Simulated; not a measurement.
# How long does CCSD(T) take for CH7BFNSi?

CH7BFNSi (SMILES CBN[SiH2]F) has 12 atoms, and is taken here as neutral and with spin multiplicity 1. A run at the CCSD(T)/def2-TZVPP level (264 basis functions) finished in 2.6 min, on 4 threads of an Intel Xeon Platinum 8259CL (Cascade Lake).

Neighbour distances include: Si–F 1.60 Å, Si–N 1.72 Å, B–N 1.41 Å, B–C 1.56 Å. Single points, run with an electronic-structure code. Hardware for each run: 4 threads of an Intel Xeon Platinum 8259CL (Cascade Lake).

| Method | Basis | Energy (hartree) | Correlation energy (hartree) | HOMO–LUMO gap (eV) | Dipole (D) | Wall time | Notes |
| --- | --- | --- | --- | --- | --- | --- | --- |
| LDA | def2-TZVPP (264 functions) | −508.55603 | – | 6.05 | – | 2.5 s |  |
| revPBE-D4 | def2-TZVPP (264 functions) | −511.37853 | – | 6.35 | – | 3.1 s |  |
| B97M-V | def2-TZVPP (264 functions) | −511.38995 | – | 7.02 | – | 11 s |  |
| r²SCAN-D4 | def2-TZVPP (264 functions) | −511.35559 | – | 6.99 | 1.36 | 6.5 s | also forces |
| HSE06-D4 | def2-TZVPP (264 functions) | −511.11166 | – | 7.87 | – | 6.0 s |  |
| PBE0-D4 | def2-TZVPP (264 functions) | −511.13040 | – | 8.66 | – | 4.5 s |  |
| r²SCAN0-D4 | def2-TZVPP (264 functions) | −511.33031 | – | 9.11 | – | 7.5 s |  |
| B2PLYP | def2-TZVPP (264 functions) | −511.21597 | – | – | – | 9.0 s | 9 frozen orbitals |
| MP2 | def2-QZVPP (508 functions) | −510.64928 | −0.92669 | – | – | 32 s | 9 frozen orbitals |
| RPA@PBE | def2-TZVPP (264 functions) | −511.06905 | −1.42536 | – | – | 7.5 s | 9 frozen orbitals |
| CCSD(T) | def2-TZVPP (264 functions) | −510.63723 | −0.93496 | – | – | 2.6 min | 9 frozen orbitals |

With matching settings and hardware, B2PLYP/def2-TZVPP took about 3.6 times as long as LDA/def2-TZVPP, RPA@PBE/def2-TZVPP about 3.0 times and CCSD(T)/def2-TZVPP about 62 times. No ratio to LDA/def2-TZVPP is drawn for r²SCAN-D4/def2-TZVPP or MP2/def2-QZVPP, since the runs differ in settings.

The CCSD(T)/def2-TZVPP run was launched with `dft run in.yaml --threads 4 --pin off --events-out ev --progress --plain --max-ram 10444MiB`.

Each time is the wall time of a single run on a host shared with other jobs, which makes it rough. The times of the program are those of a development build of December 2026. Unless noted, its times include a search for a lower state from other starts. The results hold for the settings shown, and need not be converged.
